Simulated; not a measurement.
# Timings for Al2H3O: r²SCAN and PBE0

Al2H3O (SMILES [Al][O][AlH3-]) has 6 atoms, and is taken here with a charge of −1 and with spin multiplicity 3, which need not be its ground state. A run at the PBE0/def2-TZVPD level (153 basis functions) finished in 3.2 min, on 1 thread of an Arm Neoverse V1. Every run below took under five minutes.

Neighbour distances: Al–O 1.67 to 1.81 Å, Al–H 1.64 Å. Single point, computed with an electronic-structure code. Settings: def2-TZVPD (153 functions); unrestricted. PBE0 took 3.2 min on 1 thread of an Arm Neoverse V1. Result: energy −561.63921 hartree.

Another geometry was used too. Neighbour distances: Al–O 1.65 to 1.76 Å, Al–H 1.62 Å. Single point, computed with an electronic-structure code. Settings: def2-SVPD (95 functions); unrestricted; no search from other starts. r²SCAN-D4 took 28 s on 1 thread of an Arm Neoverse V1. Result: energy −561.60855 hartree.

The PBE0/def2-TZVPD run was launched with `dft run input.yaml --threads 1 --pin off --max-ram 2610MiB --events-out events.jsonl --progress --plain --runs-dir runs`.

Each time is the wall time of a single run on a host shared with other jobs, which makes it rough. The program was a development build of December 2026, and later builds may differ in speed. Unless noted, its times include a search for a lower state from other starts. Results belong to these settings; their convergence is not shown here.
